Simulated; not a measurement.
# The cost of calculations on C3H5O

C3H5O has 9 atoms, and is taken here with a charge of +1 and with spin multiplicity 1. A run at the CCSD(T)/def2-TZVPP level (194 basis functions) needed 50 s, on 2 threads of an Arm Neoverse V2. Every run below took under a minute.

Neighbour distances: C–O 1.35 to 1.49 Å, C–C 1.30 Å, O–H 0.98 Å, C–H 1.08 to 1.11 Å. Single points, run with an electronic-structure code. Settings: def2-TZVPP (194 functions). Each run used 2 threads of an Arm Neoverse V2.
- PBE-D4: 1.6 s; energy −191.90355 hartree
- r²SCAN-D4: 3.3 s; energy −192.02466 hartree
- B3LYP-D4: 2.1 s; energy −192.15166 hartree
- PBE0-D4: 2.1 s; energy −191.91131 hartree, HOMO–LUMO gap 5.08 eV
- ωB97M-V: 6.5 s; energy −192.06113 hartree
- CCSD(T) (4 frozen orbitals): 50 s; energy −191.75248 hartree, correlation energy −0.74734 hartree

At the same numerical settings on the same kind of machine, r²SCAN-D4 took about 2.0 times as long as PBE-D4, ωB97M-V about 4.1 times and CCSD(T) about 31 times.

The CCSD(T) run was launched with `dft run in.yaml --threads 2 --pin off --events-out ev --progress --plain --max-ram 4352MiB`.

Each time is the wall time of a single run on a host shared with other jobs, which makes it rough. The program was a development build of December 2026, and later builds may differ in speed. Unless noted, its times include a search for a lower state from other starts. The results hold for the settings shown, and need not be converged.
